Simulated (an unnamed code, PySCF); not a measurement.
# What r²SCAN cost for C5H5ClN2S

C5H5ClN2S (SMILES Clc1nnc(C2CC2)s1) has 14 atoms, and is taken here as neutral and with spin multiplicity 1.

Neighbour distances include: C–Cl 1.68 Å, C–S 1.76 to 1.77 Å, N–N 1.32 Å, C–N 1.28 to 1.29 Å. Single points, computed with the unnamed code. Each one ran with 4 threads of an AMD EPYC 9R45 (Zen 5).
- r²SCAN-D4 (def2-SVP, 159 functions; no search from other starts): 0.74 s; energy −1160.66093 hartree
- HF (STO-3G, 58 functions): 0.14 s; energy −1145.10314 hartree

Another geometry was used too. Neighbour distances include: C–Cl 1.68 Å, C–S 1.76 Å, N–N 1.32 Å, C–N 1.28 to 1.29 Å. NMR calculation with field gradients, run with PySCF 2.14.0 (with in-house routines). Settings: pcSseg-1 (192 functions); density fitting; PBE0. Result: mean C shielding 107.3 ppm, mean H shielding 30.35 ppm, HOMO–LUMO gap 6.13 eV.

The r²SCAN-D4/def2-SVP run was launched with `dft run input.yaml --threads 4 --pin off --max-ram 7830MiB --events-out events.jsonl --progress --plain --runs-dir runs`.

Each time is the wall time of a single run on a host shared with other jobs, which makes it rough. The unnamed code was a development build of December 2026, and later builds may differ in speed. Unless noted, its times include a search for a lower state from other starts. The results hold for the settings shown, and need not be converged.
